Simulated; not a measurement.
# What PBE and MP2 cost for BNH2OF

BNH2OF has 6 atoms, and is taken here as neutral and with spin multiplicity 2. A run at the MP2/def2-TZVP level (136 basis functions) finished in 10 s, on 1 thread of an Arm Neoverse V2. Every run below took under a minute.

Neighbour distances: B–F 1.34 Å, B–O 1.35 Å, B–N 1.42 Å, N–H 1.01 Å. Single points, run with an electronic-structure code. Settings: def2-TZVP (136 functions); unrestricted. Each one ran with 1 thread of an Arm Neoverse V2.
- PBE: 6.6 s; energy −255.78018 hartree
- HF: 9.3 s; energy −254.82422 hartree
- B3LYP: 9.6 s; energy −256.06563 hartree
- MP2 (4 frozen orbitals): 10 s; energy −255.55305 hartree, correlation energy −0.72882 hartree

No ratio to PBE is drawn for B3LYP or MP2, because of searches for a lower state.

The MP2 run was launched with `dft run job.yaml --threads 1 --pin off --max-ram 3480MiB --events-out events.jsonl --progress --plain --runs-dir runs`.

Times are wall-clock times, each measured once on a host shared with other jobs, which makes it rough. The program was a development build of December 2026, and later builds may differ in speed. Unless noted, its times include a search for a lower state from other starts. The results hold for the settings shown, and need not be converged.
